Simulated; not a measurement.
# C2H6N2Si: results and run times by method

C2H6N2Si (SMILES C=C1N[SiH]1N) has 11 atoms, and is taken here as neutral and with spin multiplicity 1. A run at the CCSD(T)/def2-TZVPP level (250 basis functions) needed 2.3 min, on 4 threads of an Arm Neoverse V2. Every run below took under five minutes.

Neighbour distances include: Si–N 1.69 to 1.70 Å, Si–C 1.81 Å, C–N 1.41 Å, C–C 1.33 Å. Single points, run with an electronic-structure code. Each one ran with 4 threads of an Arm Neoverse V2.

| Method | Basis | Energy (hartree) | Correlation energy (hartree) | HOMO–LUMO gap (eV) | Dipole (D) | Wall time | Notes |
| --- | --- | --- | --- | --- | --- | --- | --- |
| LDA | def2-TZVPP (250 functions) | −476.10538 | – | 4.29 | – | 1.3 s |  |
| BLYP-D4 | def2-TZVPP (250 functions) | −478.83553 | – | 4.21 | – | 2.3 s |  |
| B97M-V | def2-TZVPP (250 functions) | −478.80073 | – | 4.68 | – | 8.0 s |  |
| r²SCAN-D4 | def2-TZVPP (250 functions) | −478.75781 | – | 4.78 | 2.65 | 5.0 s | also forces |
| BHLYP-D4 | def2-TZVPP (250 functions) | −478.78340 | – | 7.98 | – | 3.1 s |  |
| HSE06-D4 | def2-TZVPP (250 functions) | −478.53403 | – | 5.47 | – | 3.4 s |  |
| PBE0-D4 | def2-TZVPP (250 functions) | −478.55116 | – | 6.24 | – | 3.0 s |  |
| PBE-QIDH | def2-TZVPP (250 functions) | −478.42844 | – | – | – | 6.0 s | 9 frozen orbitals |
| MP2 | def2-QZVPP (478 functions) | −478.05961 | −0.91411 | – | – | 23 s | 9 frozen orbitals |
| RPA@PBE | def2-TZVPP (250 functions) | −478.45767 | −1.38691 | – | – | 6.0 s | 9 frozen orbitals |
| CCSD(T) | def2-TZVPP (250 functions) | −478.05369 | −0.92668 | – | – | 2.3 min | 9 frozen orbitals |

With matching settings and hardware, PBE-QIDH/def2-TZVPP took about 4.6 times as long as LDA/def2-TZVPP, RPA@PBE/def2-TZVPP about 4.6 times and CCSD(T)/def2-TZVPP about 100 times. No ratio to LDA/def2-TZVPP is drawn for r²SCAN-D4/def2-TZVPP or MP2/def2-QZVPP, since the runs differ in settings.

The CCSD(T)/def2-TZVPP run was launched with `dft run in.yaml --threads 4 --pin off --events-out ev --progress --plain --max-ram 10444MiB`.

Times are wall-clock times, each measured once on a shared host, where other jobs can slow it. The times of the program are those of a development build of December 2026. Unless noted, its times include a search for a lower state from other starts. Results belong to these settings; their convergence is not shown here.
